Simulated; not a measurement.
CH2BrClGe at 4 levels of theory: results, times and hardware

CH2BrClGe (SMILES [CH2]=[Ge]([Cl])[Br]) has 6 atoms, and is taken here as neutral and with spin multiplicity 1. A run at the CCSD(T)/def2-SVP level (106 basis functions) needed 35 s, on 1 thread of an Intel Xeon at 2.5 GHz (Skylake/Cascade Lake). Every run below took under a minute.

Neighbour distances: Ge–Br 2.28 Å, Ge–Cl 2.13 Å, Ge–C 1.76 Å, C–H 1.09 Å. Single points, run with an electronic-structure code. Hardware for each run: 1 thread of an Intel Xeon at 2.5 GHz (Skylake/Cascade Lake).

Method   Basis                       Energy (hartree)  Correlation energy (hartree)  HOMO–LUMO gap (eV)  Dipole (D)  Wall time  Notes
PBE0     def2-TZVPD (212 functions)  −5149.96827       –                             4.68                0.50        38 s       also forces
MP2      def2-TZVPP (197 functions)  −5147.24190       −0.87505                      –                   –           27 s       24 frozen orbitals
CCSD(T)  def2-SVP (106 functions)    −5146.34384       −0.76358                      –                   –           35 s       24 frozen orbitals

No ratio to PBE0/def2-TZVPD is drawn for MP2/def2-TZVPP or CCSD(T)/def2-SVP, since the runs differ in settings.

Another geometry was used too. Neighbour distances: Ge–Br 2.32 Å, Ge–Cl 2.12 Å, Ge–C 1.87 Å, C–H 1.09 Å. Single point, run with an electronic-structure code. Settings: def2-SVP (106 functions); no search from other starts. r²SCAN-D4 took 6.0 s on 1 thread of an Intel Xeon at 2.5 GHz (Skylake/Cascade Lake). Result: energy −5149.87799 hartree, HOMO–LUMO gap 2.63 eV.

The CCSD(T)/def2-SVP run was launched with:
    dft run input.yaml --threads 1 --pin off --max-ram 2610MiB --events-out events.jsonl --progress --plain --runs-dir runs

Times are wall-clock times, each measured once on a host shared with other jobs, which makes it rough. The program was a development build of December 2026, and later builds may differ in speed. Unless noted, its times include a search for a lower state from other starts. The results hold for the settings shown, and need not be converged.
